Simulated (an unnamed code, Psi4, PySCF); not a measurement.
# The cost of calculations on S2

S2 (SMILES S=S) has 2 atoms, and is taken here as neutral and with spin multiplicity 1. A run at the CCSDT/cc-pVTZ level (68 basis functions) finished in PySCF, on 1 thread of an Intel Xeon at 2.5 GHz (Skylake/Cascade Lake).

Neighbour distances: S–S 1.89 Å. Single points, computed with the unnamed code.

| Method | Basis | Energy (hartree) | Correlation energy (hartree) | HOMO–LUMO gap (eV) | Wall time | Hardware | Notes |
| --- | --- | --- | --- | --- | --- | --- | --- |
| PBE | cc-pVTZ (68 functions) | −796.03115 | – | – | 2.6 s | 1 thread, Intel Xeon Platinum 8488C (Sapphire Rapids) |  |
| revPBE | cc-pVTZ (68 functions) | −796.22751 | – | – | 2.2 s | 1 thread, Intel Xeon Platinum 8488C (Sapphire Rapids) |  |
| r²SCAN | cc-pVTZ (68 functions) | −796.30813 | – | – | 5.7 s | 1 thread, Intel Xeon Platinum 8488C (Sapphire Rapids) |  |
| HF | cc-pVTZ (68 functions) | −795.04214 | – | 7.73 | 0.70 s | 1 thread, Intel Xeon Platinum 8488C (Sapphire Rapids) |  |
| B3LYP | cc-pVTZ (68 functions) | −796.40157 | – | 1.00 | 2.2 s | 1 thread, Intel Xeon Platinum 8488C (Sapphire Rapids) |  |
| PBE0 | cc-pVTZ (68 functions) | −796.08713 | – | 1.39 | 2.1 s | 1 thread, Intel Xeon Platinum 8488C (Sapphire Rapids) |  |
| ωB97M-V | cc-pVTZ (68 functions) | −796.32908 | – | 5.78 | 8.7 s | 1 thread, Intel Xeon Platinum 8488C (Sapphire Rapids) |  |
| PBE-QIDH | cc-pVTZ (68 functions) | −795.91298 | – | – | 2.9 s | 1 thread, Intel Xeon Platinum 8488C (Sapphire Rapids) | 10 frozen orbitals |
| MP2 | cc-pVTZ (68 functions) | −795.37798 | −0.33584 | – | 1.7 s | 1 thread, Intel Xeon Platinum 8488C (Sapphire Rapids) | 10 frozen orbitals |
| RPA@PBE0 | cc-pVTZ (68 functions) | −795.53290 | −0.50253 | – | 3.9 s | 1 thread, Intel Xeon Platinum 8488C (Sapphire Rapids) | 10 frozen orbitals |
| CCSD(T) | cc-pVTZ (68 functions) | −795.42617 | −0.38403 | – | 1.8 s | 1 thread, Intel Xeon Platinum 8488C (Sapphire Rapids) | 10 frozen orbitals |
| full CI | STO-3G (18 functions) | −786.36514 | – | – | 0.17 s | 1 thread, Arm Neoverse V2 | 10 frozen orbitals |

With matching settings and hardware, PBE-QIDH/cc-pVTZ took about 0.34 times as long as ωB97M-V/cc-pVTZ. A ratio under one can come from fewer iterations or a quieter host. No ratio to ωB97M-V/cc-pVTZ is drawn for the other higher levels, because of different hardware or settings or searches for a lower state. MP2/cc-pVTZ gives 87 % of the correlation energy of CCSD(T)/cc-pVTZ.

The geometry is the same as above. Single points, computed with PySCF 2.14.0. Settings: cc-pVTZ (68 functions).

| Method | Energy (hartree) | Correlation energy (hartree) | HOMO–LUMO gap (eV) | Hardware | Notes |
| --- | --- | --- | --- | --- | --- |
| B3LYP | −796.40157 | – | 1.00 | 1 thread, Arm Neoverse V1 |  |
| B2PLYP | −796.11896 | – | – | 1 thread, Arm Neoverse V1 | 10 frozen orbitals |
| CCSD(T) | −795.42617 | −0.38403 | – | 1 thread, Arm Neoverse V1 | 10 frozen orbitals |
| CCSDT | −795.42900 | −0.38686 | – | 1 thread, Intel Xeon at 2.5 GHz (Skylake/Cascade Lake) | 10 frozen orbitals |

CCSDT lies 2.83 millihartree below CCSD(T).

Neighbour distances at the start: S–S 1.89 Å. Geometry optimisations, computed with the unnamed code.

| Method | Basis | Energy (hartree) | Correlation energy (hartree) | Wall time | Hardware | Notes |
| --- | --- | --- | --- | --- | --- | --- |
| PBE-D4 | def2-TZVPP (84 functions) | −796.02550 | – | 6.5 s | 2 threads, Intel Xeon at 2.5 GHz (Skylake/Cascade Lake) |  |
| B3LYP-D4 | def2-TZVPP (84 functions) | −796.39528 | – | 6.9 s | 2 threads, Intel Xeon at 2.5 GHz (Skylake/Cascade Lake) |  |
| B2PLYP | def2-TZVPP (84 functions) | −796.10898 | – | 13 s | 2 threads, Intel Xeon at 2.5 GHz (Skylake/Cascade Lake) | 10 frozen orbitals |
| MP2 | def2-TZVPP (84 functions) | −795.36731 | −0.33793 | 13 s | 1 thread, Intel Xeon at 2.5 GHz (Skylake/Cascade Lake) | 10 frozen orbitals |
| CCSD(T) | cc-pV(T+d)Z | −795.43236 | −0.38823 | 48 s | 2 threads, Intel Xeon at 2.5 GHz (Skylake/Cascade Lake) | 10 frozen orbitals |

No ratio to PBE-D4/def2-TZVPP is drawn for the higher levels, because of different hardware or settings or possibly different numbers of steps.

Neighbour distances: S–S 1.89 Å. Single points, run with Psi4 1.11. Settings: cc-pVTZ (68 functions).

| Method | Energy (hartree) | Correlation energy (hartree) | HOMO–LUMO gap (eV) | Hardware | Notes |
| --- | --- | --- | --- | --- | --- |
| HF | −795.04214 | – | 7.73 | 1 thread, AMD EPYC 7R43 (Zen 3) | also forces |
| PBE0 | −796.08713 | – | 1.39 | 1 thread, AMD EPYC 7R43 (Zen 3) |  |
| DSD-PBEP86 | −795.76520 | – | – | 1 thread, Intel Xeon Platinum 8175M (Skylake) | 10 frozen orbitals; density fitting for correlation |
| MP2 | −795.37798 | −0.33584 | – | 1 thread, AMD EPYC 7R43 (Zen 3) | 10 frozen orbitals |
| MP3 | −795.40439 | −0.36225 | – | 1 thread, Intel Xeon Platinum 8175M (Skylake) | 10 frozen orbitals |
| CCSD(T) | −795.42617 | −0.38403 | – | 1 thread, AMD EPYC 7R43 (Zen 3) | 10 frozen orbitals |

MP2 gives 87 % of the correlation energy of CCSD(T).

The CCSDT/cc-pVTZ run was launched with `OMP_NUM_THREADS=1 python job.py`.

Each time is the wall time of a single run on a host shared with other jobs, which makes it rough. The times of the unnamed code are those of a development build of December 2026. Unless noted, its times include a search for a lower state from other starts. The results hold for the settings shown, and need not be converged.
